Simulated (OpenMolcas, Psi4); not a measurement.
# The cost of calculations on CHAlFO

CHAlFO (SMILES [O+]#[C][AlH][F]) has 5 atoms, and is taken here with a charge of +1 and with spin multiplicity 1. A run at the M06-2X/def2-QZVPP level (271 basis functions) finished in 17 s in Psi4, on 1 thread of an Intel Xeon Platinum 8581C (Emerald Rapids).

Neighbour distances: Al–F 1.62 Å, Al–C 2.20 Å, C–O 1.10 Å, Al–H 1.49 Å. Single points, run with Psi4 1.11.

| Method | Basis | Energy (hartree) | Correlation energy (hartree) | HOMO–LUMO gap (eV) | Wall time | Hardware | Notes |
| --- | --- | --- | --- | --- | --- | --- | --- |
| FT97 | cc-pV(T+d)Z (143 functions) | −455.90763 | – | 5.40 | 67 s | 1 thread, Intel Xeon 6975P-C (Granite Rapids) | also forces |
| TPSS | 6-31G** (65 functions) | −455.98121 | – | 5.65 | 17 s | 1 thread, Intel Xeon Platinum 8488C (Sapphire Rapids) |  |
| HF | def2-SVP (65 functions) | −454.22305 | – | 14.92 | 1.6 s | 1 thread, Intel Xeon 6975P-C (Granite Rapids) |  |
| B3LYP | 6-31G* (66 functions) | −455.96243 | – | 7.44 | 6.0 s | 1 thread, Intel Xeon Platinum 8581C (Emerald Rapids) | Cartesian functions |
| M06-2X | def2-QZVPP (271 functions) | −455.99484 | – | 10.08 | 17 s | 1 thread, Intel Xeon Platinum 8581C (Emerald Rapids) | density fitting |
| PBE0 | def2-SVP (65 functions) | −455.37690 | – | 7.81 | 5.1 s | 1 thread, Intel Xeon 6975P-C (Granite Rapids) |  |
| MP2 | DZVP (62 functions) | −454.93882 | −0.50894 | – | 5.4 s | 1 thread, Intel Xeon 6975P-C (Granite Rapids) | no frozen orbitals; unrestricted; also forces |
| CCSD | aug-cc-pVDZ (105 functions) | −455.07759 | −0.57388 | – | 36 s | 1 thread, Intel Xeon 6975P-C (Granite Rapids) | 8 frozen orbitals |

No ratio to FT97/cc-pV(T+d)Z is drawn for the higher levels, since the runs differ in hardware or settings.

The geometry is the same as above. Single points, computed with OpenMolcas 26.06. Hardware for each run: 1 thread of an Arm Neoverse V1.

| Method | Basis | Energy (hartree) | Correlation energy (hartree) | HOMO–LUMO gap (eV) | Notes |
| --- | --- | --- | --- | --- | --- |
| TPSS | 6-31G** (65 functions) | −455.98121 | – | 5.65 | also forces |
| HF | def2-SVP (65 functions) | −454.22305 | – | 14.92 | also forces |
| PBE0 | def2-SVP (65 functions) | −455.37690 | – | 7.81 | also forces |
| CCSD | 6-31G* (62 functions) | −454.96940 | −0.51058 | – | 8 frozen orbitals |

The M06-2X/def2-QZVPP run was launched with `psi4 --qcschema job.json -n 1 --memory 1600MB`.

Each time is the wall time of a single run on a host shared with other jobs, which makes it rough. Results belong to these settings; their convergence is not shown here.
